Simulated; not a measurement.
# C3H4BrCl at 2 levels of theory: results, times and hardware

C3H4BrCl (SMILES ClC1CC1Br) has 9 atoms, and is taken here as neutral and with spin multiplicity 3, which need not be its ground state. A run at the PBE0/def2-TZVPD level (250 basis functions) finished in 95 s, on 2 threads of an Intel Xeon at 2.5 GHz (Skylake/Cascade Lake). Every run below took under five minutes.

Neighbour distances: C–Br 1.93 Å, C–Cl 1.77 Å, C–C 1.50 to 1.51 Å, C–H 1.10 Å. Single point, computed with an electronic-structure code. Settings: def2-TZVPD (250 functions); unrestricted. PBE0 took 95 s on 2 threads of an Intel Xeon at 2.5 GHz (Skylake/Cascade Lake). Result: energy −3150.32916 hartree.

Another geometry was used too. Neighbour distances: C–Br 1.92 Å, C–Cl 1.76 Å, C–C 1.49 to 1.50 Å, C–H 1.08 Å. Single point, computed with an electronic-structure code. Settings: def2-SVP (112 functions); unrestricted; no search from other starts. r²SCAN-D4 took 7.2 s on 2 threads of an Intel Xeon at 2.5 GHz (Skylake/Cascade Lake). Result: energy −3150.20997 hartree.

The PBE0/def2-TZVPD run was launched with `dft run input.yaml --threads 2 --pin off --max-ram 5220MiB --events-out events.jsonl --progress --plain --runs-dir runs`.

Times are wall-clock times, each measured once on a host shared with other jobs, which makes it rough. The program was a development build of December 2026, and later builds may differ in speed. Unless noted, its times include a search for a lower state from other starts. The results hold for the settings shown, and need not be converged.
